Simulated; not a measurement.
# Timings for BaZn2: PBE and r²SCAN

The system is a crystal of composition BaZn2. A run at the r²SCAN level (3 atoms, 12×12×10 k mesh) finished in 2.6 min, on 1 thread of an Arm Neoverse N1. Every run below took under five minutes.

Cell: 3 atoms, space group P6/mmm, edges of 4.703, 4.703 and 4.506 Å, angles of 90°, 90° and 120°, 28.77 Å³ per atom. Single points with forces, stress, bands on a path, DOS, Bader charges and populations, computed with an electronic-structure code. Settings: a 12×12×10 k mesh; no spin polarisation. Each one ran with 1 thread of an Arm Neoverse N1.

| Method | Basis | Gap (eV) | Pressure (GPa) | Wall time | Notes |
| --- | --- | --- | --- | --- | --- |
| PBE | PAW, 420 eV | none | 0.0 | 81 s |  |
| r²SCAN | PAW, 500 eV | none | −0.7 | 2.6 min | also fields on a grid |

No cost ratio is given, since the runs differ in settings.

The r²SCAN run was launched with `dft run input.yaml --threads 1 --pin off --max-ram 2560MiB --backend cpu --events-out ev --progress --plain --runs-dir out`.

Times are wall-clock times, each measured once on a host shared with other jobs, which makes it rough. The program was a development build of December 2026, and later builds may differ in speed. The results hold for the settings shown, and need not be converged.
